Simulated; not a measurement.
# The cost of calculations on C6H9NO

C6H9NO (SMILES C#CC1(N)CCOC1) has 17 atoms, and is taken here as neutral and with spin multiplicity 1. A run at the CCSD(T)/def2-SVP level (157 basis functions) finished in 89 s, on 2 threads of an Intel Xeon at 2.7 GHz. Every run below took under five minutes.

Neighbour distances include: C–O 1.41 to 1.42 Å, C–N 1.47 Å, C–C 1.22 to 1.55 Å, N–H 1.02 Å. Single points, run with an electronic-structure code. Each one ran with 2 threads of an Intel Xeon at 2.7 GHz.

| Method | Basis | Energy (hartree) | Correlation energy (hartree) | Wall time | Notes |
| --- | --- | --- | --- | --- | --- |
| MP2 | def2-TZVPP (374 functions) | −363.23174 | −1.42147 | 26 s | 8 frozen orbitals |
| CCSD(T) | def2-SVP (157 functions) | −362.66051 | −1.26058 | 89 s | 8 frozen orbitals |

No ratio is drawn from the two times, since the runs differ in settings.

Another geometry was used too. Neighbour distances include: C–O 1.41 Å, C–N 1.46 Å, C–C 1.20 to 1.56 Å, N–H 1.01 Å. Single point, run with an electronic-structure code. Settings: def2-SVP (157 functions); no search from other starts. r²SCAN-D4 took 4.8 s on 2 threads of an Arm Neoverse V2. Result: energy −363.45407 hartree, HOMO–LUMO gap 5.91 eV.

The CCSD(T)/def2-SVP run was launched with `dft run input.yaml --threads 2 --pin off --max-ram 5220MiB --events-out events.jsonl --progress --plain --runs-dir runs`.

Times are wall-clock times, each measured once on a host shared with other jobs, which makes it rough. The program was a development build of December 2026, and later builds may differ in speed. Unless noted, its times include a search for a lower state from other starts. Results belong to these settings; their convergence is not shown here.
